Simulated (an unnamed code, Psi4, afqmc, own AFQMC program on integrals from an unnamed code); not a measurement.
What PBE and CCSD(T) cost for CH5GaN

CH5GaN has 8 atoms, and is taken here as neutral and with spin multiplicity 2. A run at the CCSD(T)/def2-QZVPP level (353 basis functions) needed 18 s in the unnamed code, on one NVIDIA H100 GPU and 1 thread of an AMD EPYC 7R13 (Zen 3).

Neighbour distances: Ga–N 1.83 Å, Ga–C 2.00 Å, N–H 1.01 to 1.02 Å, C–H 1.10 Å. Single points, run with the unnamed code. Settings: unrestricted. Each run used one NVIDIA H100 GPU and 1 thread of an AMD EPYC 7R13 (Zen 3).

Method    Basis                       Energy (hartree)  Correlation energy (hartree)  Wall time  Notes
PBE       def2-TZVP (140 functions)   −2020.32577       –                             1.6 s
r²SCAN    def2-TZVP (140 functions)   −2020.67729       –                             1.9 s
B3LYP     def2-TZVP (140 functions)   −2020.80078       –                             1.4 s
PBE0      def2-TZVP (140 functions)   −2020.37520       –                             1.2 s
ωB97M-V   def2-TZVP (140 functions)   −2020.58612       –                             2.3 s
B2PLYP    def2-TZVP (140 functions)   −2020.24107       –                             2.2 s      16 frozen orbitals
CCSD(T)   def2-TZVPP (180 functions)  −2019.01584       −0.50447                      3.6 s      16 frozen orbitals
CCSD(T)   def2-QZVPP (353 functions)  −2019.08822       −0.53152                      18 s       16 frozen orbitals
CCSDT(Q)  def2-SVP (85 functions)     −2018.56692       −0.41803                      24 s       16 frozen orbitals

No ratio to PBE/def2-TZVP is drawn for the higher levels, because of different settings or searches for a lower state.

The geometry is the same as above. Single point, computed with afqmc (an in-house AFQMC program). Settings: def2-SVP (85 functions); unrestricted; 17 correlated electrons; integrals made beforehand. AFQMC/CISD (phaseless, with the CISD trial state; statistical error 0.20 millihartree) result: energy −2018.56688 hartree.

Another geometry was used too. Neighbour distances: Ga–N 1.82 Å, Ga–C 1.97 Å, N–H 1.01 Å, C–H 1.09 Å. Single point, run with Psi4 1.11. Settings: def2-SVP (85 functions); unrestricted; density fitting; density fitting for correlation. MP2 (11 frozen orbitals) result: energy −2018.66745 hartree, correlation energy −0.51872 hartree.

The CCSD(T)/def2-QZVPP run was launched with:
    dft run in.yaml --threads 1 --pin off --events-out ev --progress --plain --max-ram 16896MiB --backend cuda --devices 0, --max-vram 18GiB

Times are wall-clock times, each measured once on a host shared with other jobs, which makes it rough. Other jobs may have used the GPU too. The times of the unnamed code are those of a development build of December 2026. Unless noted, its times include a search for a lower state from other starts. Results belong to these settings; their convergence is not shown here.
